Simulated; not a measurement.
# What PBE and r²SCAN cost for V3O5

The system is a periodic cell of composition V3O5. A relaxation of cell and atoms at the r²SCAN level (16 atoms, 4×4×4 k mesh) finished in 13 min, on 4 threads of an AMD EPYC 7R43 (Zen 3).

Starting cell: 16 atoms, space group P-1, edges of 5.189, 5.703 and 7.096 Å, angles of 109.4°, 90.6° and 116.5°, 10.88 Å³ per atom. Relaxations of cell and atoms, run with an electronic-structure code. Further output: populations. Settings: a 4×4×4 k mesh; spin-polarised.
- PBE (plane waves to 420 eV with PAW): 5.3 min on 4 threads of an Intel Xeon Platinum 8488C (Sapphire Rapids); relaxed volume 10.29 Å³/atom, no gap, net moment 10.00 μB
- PBEsol (plane waves to 420 eV with PAW): 4.8 min on 4 threads of an Intel Xeon Platinum 8488C (Sapphire Rapids); relaxed volume 9.79 Å³/atom, no gap, net moment 5.62 μB
- r²SCAN (plane waves to 500 eV with PAW): 13 min on 4 threads of an AMD EPYC 7R43 (Zen 3); relaxed volume 10.10 Å³/atom, no gap, net moment 10.00 μB

No ratio to PBE is drawn for r²SCAN, since the runs differ in hardware and settings.

The r²SCAN run was launched with `dft run input.yaml --threads 4 --pin off --max-ram 10240MiB --backend cpu --events-out ev --progress --plain --runs-dir out`.

Each time is the wall time of a single run on a shared host, where other jobs can slow it. The times of the program are those of a development build of December 2026. With spin, its times can include a search for a lower state. Some runs may not have reached the lowest state. Results belong to these settings; their convergence is not shown here.
